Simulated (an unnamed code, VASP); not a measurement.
# What PBE and r²SCAN cost for VRu3

The system is a crystal of composition VRu3. A run at the r²SCAN level (4 atoms, 5×5×5 k mesh) needed 82 s in VASP, with 1 MPI rank on an Intel Xeon Platinum 8375C (Ice Lake).

Starting cell: 4 atoms, space group Pm-3m, edges of 3.803 Å, angles of 90°, 13.75 Å³ per atom. Relaxation of cell and atoms, computed with the unnamed code. Settings: plane waves to 420 eV with PAW; a 12×12×12 k mesh; no spin polarisation; PBE. Result: relaxed volume 13.72 Å³/atom, no gap.

Another cell: 4 atoms, space group Pm-3m, edges of 3.793 Å, angles of 90°, 13.64 Å³ per atom. Single point with fields on a grid, computed with VASP 6.6.1. Settings: plane waves to 550 eV with PAW (Ru_pv, V_sv); a 5×5×5 k mesh; no spin polarisation. r²SCAN took 82 s with 1 MPI rank on an Intel Xeon Platinum 8375C (Ice Lake). Result: no gap, pressure −2.5 GPa.

The time of r²SCAN includes a first step with PBE, which took 23 s.

Each step of the r²SCAN run was launched with `mpirun -np 1 vasp_std > vasp.out`.

Times are wall-clock times, each measured once on a host shared with other jobs, which makes it rough. The results hold for the settings shown, and need not be converged.
